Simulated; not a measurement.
# InGeSiN: results and run times by method

InGeSiN has 4 atoms, and is taken here with a charge of +1 and with spin multiplicity 2. A run at the CCSD(T)/def2-SVP level (90 basis functions) needed 13 s, on 2 threads of an Intel Xeon 6975P-C (Granite Rapids). Every run below took under a minute.

Neighbour distances: Ge–Si 2.72 Å, Ge–N 1.78 Å, Si–N 1.65 Å. No bond of normal length joins GeSiN and In, which come within 3.33 Å. Single points, computed with an electronic-structure code. Settings: unrestricted; core potential. Hardware for each run: 2 threads of an Intel Xeon 6975P-C (Granite Rapids).
- MP2 (def2-TZVPP, 171 functions; 19 frozen orbitals): 15 s; energy −2608.53732 hartree, correlation energy −0.76368 hartree
- CCSD(T) (def2-SVP, 90 functions; 19 frozen orbitals): 13 s; energy −2607.86893 hartree, correlation energy −0.53972 hartree

No ratio is drawn from the two times, since the runs differ in settings.

The CCSD(T)/def2-SVP run was launched with `dft run input.yaml --threads 2 --pin off --max-ram 4350MiB --events-out events.jsonl --progress --plain --runs-dir runs`.

Times are wall-clock times, each measured once on a host shared with other jobs, which makes it rough. The program was a development build of December 2026, and later builds may differ in speed. Unless noted, its times include a search for a lower state from other starts. Results belong to these settings; their convergence is not shown here.
